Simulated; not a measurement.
# How long does CCSD(T) take for H3S3O?

H3S3O (SMILES OSS.[SH-]) has 7 atoms, and is taken here with a charge of −1 and with spin multiplicity 1. A run at the CCSD(T)/def2-SVPD level (128 basis functions) took 17 s, on 2 threads of an Arm Neoverse V1.

Neighbour distances: S–S 2.12 Å, S–O 1.64 Å, S–H 1.36 to 1.37 Å, O–H 1.11 Å. No bond of normal length joins H2S2O and HS, which come within 1.82 Å. Single points, run with an electronic-structure code. Each one ran with 2 threads of an Arm Neoverse V1.
- PBE0 (def2-TZVPD, 205 functions; also forces): 6.9 s; energy −1271.23527 hartree, HOMO–LUMO gap 3.81 eV
- MP2 (def2-TZVPPD, 244 functions; 16 frozen orbitals): 6.0 s; energy −1270.10047 hartree, correlation energy −0.81865 hartree
- CCSD(T) (def2-SVPD, 128 functions; 16 frozen orbitals): 17 s; energy −1269.51777 hartree, correlation energy −0.73221 hartree

No ratio to PBE0/def2-TZVPD is drawn for MP2/def2-TZVPPD or CCSD(T)/def2-SVPD, since the runs differ in settings.

The CCSD(T)/def2-SVPD run was launched with `dft run input.yaml --threads 2 --pin off --max-ram 4350MiB --events-out events.jsonl --progress --plain --runs-dir runs`.

Each time is the wall time of a single run on a host shared with other jobs, which makes it rough. The program was a development build of December 2026, and later builds may differ in speed. Unless noted, its times include a search for a lower state from other starts. Results belong to these settings; their convergence is not shown here.
